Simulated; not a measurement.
# Timings for AlNH5S: HF and r²SCAN

AlNH5S (SMILES N[S][AlH3-]) has 8 atoms, and is taken here with a charge of −1 and with spin multiplicity 1. A run at the r²SCAN-D4/def2-SVPD level (111 basis functions) finished in 3.3 s, on 2 threads of an Arm Neoverse N1.

Neighbour distances: Al–S 2.28 Å, N–S 1.77 Å, Al–H 1.58 to 1.61 Å, N–H 1.02 Å. Single points, computed with an electronic-structure code. Each one ran with 2 threads of an Arm Neoverse N1.
- r²SCAN-D4 (def2-SVPD, 111 functions; no search from other starts): 3.3 s; energy −698.10899 hartree
- HF (STO-3G, 28 functions): 0.16 s; energy −688.69868 hartree

No cost ratio is given, since the runs differ in settings.

The r²SCAN-D4/def2-SVPD run was launched with `dft run input.yaml --threads 2 --pin off --max-ram 4350MiB --events-out events.jsonl --progress --plain --runs-dir runs`.

Each time is the wall time of a single run on a host shared with other jobs, which makes it rough. The program was a development build of December 2026, and later builds may differ in speed. Unless noted, its times include a search for a lower state from other starts. The results hold for the settings shown, and need not be converged.
